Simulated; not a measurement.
# CH4LiSi at 2 levels of theory: results, times and hardware

CH4LiSi has 7 atoms, and is taken here with a charge of +1 and with spin multiplicity 1. A run at the r²SCAN-D4/def2-SVP level (61 basis functions) finished in 0.87 s, on 2 threads of an Arm Neoverse V2.

Neighbour distances: Si–C 1.90 Å, Li–Si 2.77 Å, C–H 1.09 to 1.10 Å, Li–H 1.47 Å. Single points, run with an electronic-structure code. Each run used 2 threads of an Arm Neoverse V2.

| Method | Basis | Energy (hartree) | Wall time | Notes |
| --- | --- | --- | --- | --- |
| r²SCAN-D4 | def2-SVP (61 functions) | −337.02708 | 0.87 s | no search from other starts |
| HF | STO-3G (23 functions) | −332.44791 | 0.06 s |  |

No cost ratio is given, since the runs differ in settings.

The r²SCAN-D4/def2-SVP run was launched with `dft run input.yaml --threads 2 --pin off --max-ram 4350MiB --events-out events.jsonl --progress --plain --runs-dir runs`.

Each time is the wall time of a single run on a shared host, where other jobs can slow it. The times of the program are those of a development build of December 2026. Unless noted, its times include a search for a lower state from other starts. Results belong to these settings; their convergence is not shown here.
